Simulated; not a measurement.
# Timings for CH10B2Si2: PBE, CCSD(T) and more

CH10B2Si2 (SMILES B[SiH2]B(C)[SiH3]) has 15 atoms, and is taken here as neutral and with spin multiplicity 1. A run at the CCSD(T)/def2-TZVPP level (317 basis functions) took 4.5 min, on 4 threads of an AMD EPYC 9R45 (Zen 5). Every run below took under five minutes.

Neighbour distances include: B–Si 2.00 to 2.03 Å, B–C 1.55 Å, Si–H 1.49 Å, C–H 1.09 to 1.11 Å. Single points, run with an electronic-structure code. Each run used 4 threads of an AMD EPYC 9R45 (Zen 5).

| Method | Basis | Energy (hartree) | Correlation energy (hartree) | HOMO–LUMO gap (eV) | Dipole (D) | Wall time | Notes |
| --- | --- | --- | --- | --- | --- | --- | --- |
| PBE-D4 | def2-TZVPP (317 functions) | −672.33149 | – | 2.44 | 1.23 | 1.6 s | also forces |
| r²SCAN-D4 | def2-TZVPP (317 functions) | −672.66589 | – | 2.86 | 1.22 | 2.5 s | also forces |
| B3LYP-D4 | def2-TZVPP (317 functions) | −672.86640 | – | 4.04 | 1.17 | 3.0 s | also forces |
| PBE0-D4 | def2-TZVPP (317 functions) | −672.41753 | – | 4.37 | – | 1.8 s |  |
| ωB97X-V | def2-TZVPP (317 functions) | −672.67147 | – | 8.72 | – | 4.3 s |  |
| B2PLYP | def2-TZVPP (317 functions) | −672.43521 | – | – | – | 3.4 s | 13 frozen orbitals |
| MP2 | def2-QZVPP (611 functions) | −671.60272 | −0.67078 | – | – | 16 s | 13 frozen orbitals |
| CCSD(T) | def2-TZVPP (317 functions) | −671.65029 | −0.74030 | – | – | 4.5 min | 13 frozen orbitals |

On like hardware and at like settings, r²SCAN-D4/def2-TZVPP took about 1.6 times as long as PBE-D4/def2-TZVPP, and B3LYP-D4/def2-TZVPP about 1.9 times. No ratio to PBE-D4/def2-TZVPP is drawn for the other higher levels, since the runs differ in settings.

The CCSD(T)/def2-TZVPP run was launched with `dft run in.yaml --threads 4 --pin off --events-out ev --progress --plain --max-ram 10444MiB`.

Each time is the wall time of a single run on a host shared with other jobs, which makes it rough. The times of the program are those of a development build of December 2026. Unless noted, its times include a search for a lower state from other starts. Results belong to these settings; their convergence is not shown here.
